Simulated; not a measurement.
# The cost of calculations on C5H4N4

C5H4N4 (SMILES Cc1nnncc1C#N) has 13 atoms, and is taken here as neutral and with spin multiplicity 1. A run at the r²SCAN-D4/def2-SVP level (146 basis functions) took 2.2 s, on 4 threads of an Arm Neoverse V2. Every run below took under ten seconds.

Neighbour distances: N–N 1.29 Å, C–N 1.15 to 1.33 Å, C–C 1.40 to 1.48 Å, C–H 1.08 to 1.09 Å. Single points, computed with an electronic-structure code. Each one ran with 4 threads of an Arm Neoverse V2.
- r²SCAN-D4 (def2-SVP, 146 functions; no search from other starts): 2.2 s; energy −411.31396 hartree
- HF (STO-3G, 49 functions): 0.20 s; energy −404.20705 hartree

No ratio is drawn from the two times, since the runs differ in settings.

The r²SCAN-D4/def2-SVP run was launched with `dft run input.yaml --threads 4 --pin off --max-ram 7830MiB --events-out events.jsonl --progress --plain --runs-dir runs`.

Each time is the wall time of a single run on a host shared with other jobs, which makes it rough. The program was a development build of December 2026, and later builds may differ in speed. Unless noted, its times include a search for a lower state from other starts. Results belong to these settings; their convergence is not shown here.
